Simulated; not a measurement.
BSnSiO at 2 levels of theory: results, times and hardware

BSnSiO (SMILES [O][B]1[Si][Sn]1) has 4 atoms, and is taken here as neutral and with spin multiplicity 2. A run at the r²SCAN-D4/def2-SVP level (72 basis functions) needed 2.6 s, on 1 thread of an Intel Xeon 6975P-C (Granite Rapids). Every run below took under ten seconds.

Neighbour distances: Sn–Si 2.55 Å, B–Sn 2.64 Å, B–Si 2.00 Å, B–O 1.21 Å. Single points, run with an electronic-structure code. Settings: unrestricted. Each one ran with 1 thread of an Intel Xeon 6975P-C (Granite Rapids).

Method     Basis                    Energy (hartree)  Wall time  Notes
r²SCAN-D4  def2-SVP (72 functions)  −603.69953        2.6 s      no search from other starts; core potential
HF         STO-3G (46 functions)    −6347.05435       4.5 s

No ratio is drawn from the two times, since the runs differ in settings.

The r²SCAN-D4/def2-SVP run was launched with:
    dft run input.yaml --threads 1 --pin off --max-ram 2610MiB --events-out events.jsonl --progress --plain --runs-dir runs

Each time is the wall time of a single run on a shared host, where other jobs can slow it. The program was a development build of December 2026, and later builds may differ in speed. Unless noted, its times include a search for a lower state from other starts. The results hold for the settings shown, and need not be converged.
